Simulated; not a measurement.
# KPNH: results and run times by method

KPNH (SMILES P#[N+][KH-]) has 4 atoms, and is taken here as neutral and with spin multiplicity 1. A run at the r²SCAN-D4/def2-SVP level (61 basis functions) took 1.9 s, on 2 threads of an Intel Xeon at 2.7 GHz. Every run below took under ten seconds.

Neighbour distances: K–N 2.54 Å, P–N 1.46 Å, K–H 1.82 Å. Single points, run with an electronic-structure code. Each run used 2 threads of an Intel Xeon at 2.7 GHz.

| Method | Basis | Energy (hartree) | Wall time | Notes |
| --- | --- | --- | --- | --- |
| r²SCAN-D4 | def2-SVP (61 functions) | −996.19823 | 1.9 s | no search from other starts |
| HF | STO-3G (28 functions) | −984.17562 | 0.20 s |  |

No cost ratio is given, since the runs differ in settings.

The r²SCAN-D4/def2-SVP run was launched with `dft run input.yaml --threads 2 --pin off --max-ram 4350MiB --events-out events.jsonl --progress --plain --runs-dir runs`.

Each time is the wall time of a single run on a host shared with other jobs, which makes it rough. The program was a development build of December 2026, and later builds may differ in speed. Unless noted, its times include a search for a lower state from other starts. The results hold for the settings shown, and need not be converged.
